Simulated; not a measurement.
# Timings for Mg3TiCu4: PBE and r²SCAN

The system is a crystal of composition Mg3TiCu4. A run at the r²SCAN level (8 atoms, 6×6×10 k mesh) finished in 79 s, on 1 thread of an Arm Neoverse V1. Every run below took under five minutes.

Cell: 8 atoms, space group P4/mmm, edges of 6.339, 6.339 and 3.086 Å, angles of 90°, 15.50 Å³ per atom. Single points with forces and stress, run with an electronic-structure code. Settings: a 6×6×10 k mesh; no spin polarisation. Each run used 1 thread of an Arm Neoverse V1.
- PBE (plane waves to 420 eV with PAW; also bands on a path, DOS, Bader charges, populations and fields on a grid): 2.8 min; no gap, pressure 0.0 GPa, largest force 0.000 eV/Å
- r²SCAN (plane waves to 500 eV with PAW): 79 s; no gap, pressure −2.6 GPa, largest force 0.100 eV/Å

No cost ratio is given, since the runs differ in settings.

The r²SCAN run was launched with `dft run input.yaml --threads 1 --pin off --max-ram 2560MiB --backend cpu --events-out ev --progress --plain --runs-dir out`.

Times are wall-clock times, each measured once on a shared host, where other jobs can slow it. The times of the program are those of a development build of December 2026. The results hold for the settings shown, and need not be converged.
